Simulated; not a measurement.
# What PBE0 and CCSD(T) cost for C3H6FLi

C3H6FLi has 11 atoms, and is taken here as neutral and with spin multiplicity 1. A run at the CCSD(T)/def2-SVP level (95 basis functions) needed 6.9 s, on 2 threads of an Arm Neoverse V1. Every run below took under ten seconds.

Neighbour distances: C–C 1.35 to 1.51 Å, Li–F 1.55 Å, Li–C 2.32 to 2.42 Å, C–H 1.10 to 1.11 Å. Single points, run with an electronic-structure code. Hardware for each run: 2 threads of an Arm Neoverse V1.
- PBE0 (def2-TZVPD, 222 functions; also forces): 6.3 s; energy −225.16331 hartree, HOMO–LUMO gap 6.17 eV, dipole 6.81 D
- MP2 (def2-TZVPP, 227 functions; 4 frozen orbitals): 3.6 s; energy −224.93360 hartree, correlation energy −0.81757 hartree
- CCSD(T) (def2-SVP, 95 functions; 4 frozen orbitals): 6.9 s; energy −224.54014 hartree, correlation energy −0.68663 hartree

No ratio to PBE0/def2-TZVPD is drawn for MP2/def2-TZVPP or CCSD(T)/def2-SVP, since the runs differ in settings.

The CCSD(T)/def2-SVP run was launched with `dft run input.yaml --threads 2 --pin off --max-ram 4350MiB --events-out events.jsonl --progress --plain --runs-dir runs`.

Each time is the wall time of a single run on a shared host, where other jobs can slow it. The times of the program are those of a development build of December 2026. Unless noted, its times include a search for a lower state from other starts. The results hold for the settings shown, and need not be converged.
